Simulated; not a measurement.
# How long does CCSD(T) take for SiH5SeF?

SiH5SeF has 8 atoms, and is taken here as neutral and with spin multiplicity 1. A run at the CCSD(T)/def2-TZVPP level (191 basis functions) finished in 95 s, on 4 threads of an AMD EPYC. Every run below took under five minutes.

Neighbour distances: Si–Se 2.62 Å, Si–F 1.92 Å, Se–H 1.47 to 1.76 Å, Si–H 1.48 to 1.49 Å. The geometry comes from a search for a transition state. Single points, run with an electronic-structure code. Each one ran with 4 threads of an AMD EPYC.

| Method | Basis | Energy (hartree) | Correlation energy (hartree) | HOMO–LUMO gap (eV) | Wall time | Notes |
| --- | --- | --- | --- | --- | --- | --- |
| LDA | def2-TZVPP (191 functions) | −2788.67531 | – | – | 2.8 s |  |
| PBE-D4 | def2-TZVPP (191 functions) | −2793.32350 | – | – | 3.5 s |  |
| B97M-V | def2-TZVPP (191 functions) | −2793.37306 | – | – | 11 s |  |
| r²SCAN-D4 | def2-TZVPP (191 functions) | −2793.84988 | – | – | 6.0 s |  |
| HF | STO-3G (37 functions) | −2760.00415 | – | – | 0.83 s |  |
| B3LYP-D4 | def2-TZVPP (191 functions) | −2793.99934 | – | – | 4.5 s |  |
| PBE0-D4 | def2-TZVPP (191 functions) | −2793.42594 | – | 6.32 | 4.7 s |  |
| ωB97M-V | def2-TZVPP (191 functions) | −2793.72700 | – | – | 12 s |  |
| B2PLYP | def2-TZVPP (191 functions) | −2793.36654 | – | – | 8.0 s | 15 frozen orbitals |
| MP2 | def2-QZVPP (366 functions) | −2792.24069 | −1.04714 | – | 32 s | 15 frozen orbitals |
| RPA@PBE | def2-TZVPP (191 functions) | −2792.21551 | −1.13852 | – | 7.0 s | 15 frozen orbitals |
| CCSD(T) | def2-TZVPP (191 functions) | −2791.89126 | −0.75898 | – | 95 s | 15 frozen orbitals |

On like hardware and at like settings, B2PLYP/def2-TZVPP took about 2.3 times as long as PBE-D4/def2-TZVPP, RPA@PBE/def2-TZVPP about 2.0 times and CCSD(T)/def2-TZVPP about 27 times. No ratio to PBE-D4/def2-TZVPP is drawn for MP2/def2-QZVPP, since the runs differ in settings.

The CCSD(T)/def2-TZVPP run was launched with `dft run in.yaml --threads 4 --pin off --events-out ev --progress --plain --max-ram 9574MiB`.

Each time is the wall time of a single run on a shared host, where other jobs can slow it. The times of the program are those of a development build of December 2026. Unless noted, its times include a search for a lower state from other starts. The results hold for the settings shown, and need not be converged.
